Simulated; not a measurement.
# C6H2N2: results and run times by method

C6H2N2 (SMILES C=C(C#N)C#CC#N) has 10 atoms, and is taken here as neutral and with spin multiplicity 1. A run at the CCSD(T)/def2-SVP level (122 basis functions) needed 22 s, on 2 threads of an Intel Xeon at 2.7 GHz. Every run below took under a minute.

Neighbour distances: C–N 1.16 Å, C–C 1.22 to 1.44 Å, C–H 1.09 Å. Single points, run with an electronic-structure code. Hardware for each run: 2 threads of an Intel Xeon at 2.7 GHz.

| Method | Basis | Energy (hartree) | Correlation energy (hartree) | Wall time | Notes |
| --- | --- | --- | --- | --- | --- |
| MP2 | def2-TZVPP (276 functions) | −338.55411 | −1.27481 | 11 s | 8 frozen orbitals |
| CCSD(T) | def2-SVP (122 functions) | −338.02868 | −1.13319 | 22 s | 8 frozen orbitals |

No ratio is drawn from the two times, since the runs differ in settings.

Another geometry was used too. Neighbour distances: C–N 1.14 to 1.15 Å, C–C 1.21 to 1.42 Å, C–H 1.08 Å. Single point, computed with an electronic-structure code. Settings: def2-SVP (122 functions); no search from other starts. r²SCAN-D4 took 2.5 s on 2 threads of an Intel Xeon at 2.7 GHz. Result: energy −338.75767 hartree.

The CCSD(T)/def2-SVP run was launched with `dft run input.yaml --threads 2 --pin off --max-ram 4350MiB --events-out events.jsonl --progress --plain --runs-dir runs`.

Times are wall-clock times, each measured once on a shared host, where other jobs can slow it. The program was a development build of December 2026, and later builds may differ in speed. Unless noted, its times include a search for a lower state from other starts. Results belong to these settings; their convergence is not shown here.
